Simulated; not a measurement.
# Timings for MgBeNHS: HF and r²SCAN

MgBeNHS (SMILES [Be]1[NH][S][Mg]1) has 5 atoms, and is taken here as neutral and with spin multiplicity 1. A run at the r²SCAN-D4/def2-SVP level (64 basis functions) took 1.8 s, on 2 threads of an Intel Xeon at 2.5 GHz (Skylake/Cascade Lake).

Neighbour distances include: Mg–S 2.42 Å, N–S 1.76 Å, Mg–Be 2.17 Å, Be–N 1.50 Å. Single points, run with an electronic-structure code. Each one ran with 2 threads of an Intel Xeon at 2.5 GHz (Skylake/Cascade Lake).
- r²SCAN-D4 (def2-SVP, 64 functions; no search from other starts): 1.8 s; energy −667.98353 hartree, HOMO–LUMO gap 0.81 eV
- HF (STO-3G, 29 functions): 0.57 s; energy −659.01381 hartree

No cost ratio is given, since the runs differ in settings.

The r²SCAN-D4/def2-SVP run was launched with `dft run input.yaml --threads 2 --pin off --max-ram 4350MiB --events-out events.jsonl --progress --plain --runs-dir runs`.

Times are wall-clock times, each measured once on a shared host, where other jobs can slow it. The program was a development build of December 2026, and later builds may differ in speed. Unless noted, its times include a search for a lower state from other starts. Results belong to these settings; their convergence is not shown here.
